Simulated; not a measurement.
The cost of calculations on GeAsH3

GeAsH3 has 5 atoms, and is taken here as neutral and with spin multiplicity 3, which need not be its ground state. A run at the CCSDT(Q)/cc-pVDZ level (69 basis functions) needed 36 s, on 1 thread of an Arm Neoverse V2.

Neighbour distances: Ge–As 2.42 Å, As–H 1.53 Å, Ge–H 1.55 Å. Single points, run with an electronic-structure code. Settings: unrestricted.

Method    Basis                      Energy (hartree)  Correlation energy (hartree)  Wall time  Hardware                                            Notes
LDA       cc-pVDZ (69 functions)     −4308.07204       –                             1.2 s      1 thread, Arm Neoverse V2
PBE       cc-pVDZ (69 functions)     −4313.90141       –                             2.5 s      1 thread, Arm Neoverse V2
B97M-V    cc-pVDZ (69 functions)     −4313.74850       –                             12 s       1 thread, Arm Neoverse V2
r²SCAN    cc-pVDZ (69 functions)     −4314.53923       –                             7.0 s      1 thread, Arm Neoverse V2
HF        cc-pVDZ (69 functions)     −4311.21585       –                             1.9 s      1 thread, Arm Neoverse V2
B3LYP     cc-pVDZ (69 functions)     −4314.65098       –                             4.1 s      1 thread, Arm Neoverse V2
PBE0      cc-pVDZ (69 functions)     −4314.02568       –                             4.1 s      1 thread, Arm Neoverse V2
ωB97M-V   cc-pVDZ (69 functions)     −4314.30645       –                             18 s       1 thread, Arm Neoverse V2
B2PLYP    cc-pVDZ (69 functions)     −4313.71218       –                             4.3 s      1 thread, Arm Neoverse V2                           28 frozen orbitals
MP2       def2-mTZVP (81 functions)  −4311.42307       −0.15641                      2.0 s      1 thread, Arm Neoverse V2                           28 frozen orbitals
RPA@PBE   cc-pVDZ (69 functions)     −4311.53050       −0.35343                      3.4 s      1 thread, Arm Neoverse V2                           28 frozen orbitals
CCSD(T)   cc-pVDZ (69 functions)     −4311.43126       −0.21542                      6.0 s      1 thread, Arm Neoverse V2                           28 frozen orbitals
CCSD(T)   cc-pVTZ (128 functions)    −4311.62705       −0.26469                      7.5 s      1 × NVIDIA H100 + 2 threads, AMD EPYC 7R13 (Zen 3)  28 frozen orbitals; also forces
CCSDT(Q)  cc-pVDZ (69 functions)     −4311.43274       −0.21689                      36 s       1 thread, Arm Neoverse V2                           28 frozen orbitals

No ratio to PBE/cc-pVDZ is drawn for the higher levels, because of different hardware or settings or searches for a lower state. CCSDT(Q)/cc-pVDZ lies 1.48 millihartree below CCSD(T)/cc-pVDZ.

The CCSDT(Q)/cc-pVDZ run was launched with:
    dft run in.yaml --threads 1 --pin off --events-out ev --progress --plain --max-ram 2393MiB

Each time is the wall time of a single run on a host shared with other jobs, which makes it rough. Other jobs may have used the GPU too. The times of the program are those of a development build of December 2026. Unless noted, its times include a search for a lower state from other starts. Results belong to these settings; their convergence is not shown here.
